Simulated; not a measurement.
Ba2NbCoO6: results and run times by method

The system is a crystal of composition Ba2NbCoO6. A run at the HSE06 level (10 atoms, 4×4×4 k mesh) needed 1.7 min, on 8 threads of an Arm Neoverse N1. Every run below took under five minutes.

Cell: 10 atoms, space group Fm-3m, edges of 5.622 Å, angles of 60°, 12.57 Å³ per atom. Single points with forces, stress and bands on a path, computed with an electronic-structure code. Settings: no spin polarisation. Each one ran with 8 threads of an Arm Neoverse N1.

Method  Basis        k mesh  Gap (eV)  Pressure (GPa)  Largest force (eV/Å)  Wall time  Notes
PBE     PAW, 420 eV  6×6×6   0.57      3.1             0.086                 4.8 s
r²SCAN  PAW, 500 eV  6×6×6   1.37      0.0             0.004                 6.4 s
HSE06   PAW, 420 eV  4×4×4   3.39      −2.4            0.257                 1.7 min
PBE0    PAW, 420 eV  4×4×4   4.14      −2.4            0.249                 1.7 min    also fields on a grid

No ratio to PBE is drawn for r²SCAN, HSE06 or PBE0, since the runs differ in settings.

Starting cell: 10 atoms, space group Fm-3m, edges of 5.657 Å, angles of 60°, 12.80 Å³ per atom. Relaxation of cell and atoms, run with an electronic-structure code. Settings: plane waves to 500 eV with PAW; a 6×6×6 k mesh; no spin polarisation. r²SCAN took 20 s on 8 threads of an Arm Neoverse N1. Result: relaxed volume 12.57 Å³/atom, gap 1.37 eV.

The HSE06 run was launched with:
    dft run input.yaml --threads 8 --pin off --max-ram 11059MiB --backend cpu --events-out ev --progress --plain --runs-dir out

Times are wall-clock times, each measured once on a shared host, where other jobs can slow it. The program was a development build of December 2026, and later builds may differ in speed. Gaps are read on the k mesh, which can miss the band edges. The results hold for the settings shown, and need not be converged.
